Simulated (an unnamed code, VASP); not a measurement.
# NbC: results and run times by method

The system is a crystal of composition NbC. A run at the r²SCAN level (2 atoms, 3×3×3 k mesh) needed 25 s in VASP, with 1 MPI rank on an AMD EPYC 7R13 (Zen 3).

Starting cell: 2 atoms, space group P4/mmm, edges of 2.616, 2.616 and 3.428 Å, angles of 90°, 11.73 Å³ per atom. Relaxation of cell and atoms, run with the unnamed code. Settings: plane waves to 420 eV with PAW; a 6×6×6 k mesh; no spin polarisation; PBE. Result: relaxed volume 10.88 Å³/atom, no gap.

Another cell: 2 atoms, space group Pm-3m, edges of 2.951 Å, angles of 90°, 12.85 Å³ per atom. Single point with populations, computed with VASP 6.6.1. Settings: plane waves to 520 eV with PAW (C, Nb_sv); a 3×3×3 k mesh; spin-polarised. r²SCAN took 25 s with 1 MPI rank on an AMD EPYC 7R13 (Zen 3). Result: no gap, pressure −34.7 GPa.

The time of r²SCAN includes a first step with PBE, which took 5.2 s. A busy host probably lengthened the run of r²SCAN.

Each step of the r²SCAN run was launched with `mpirun -np 1 vasp_std > vasp.out`.

Each time is the wall time of a single run on a shared host, where other jobs can slow it. The 3×3×3 mesh is coarse, and a denser one would cost more. The results hold for the settings shown, and need not be converged.
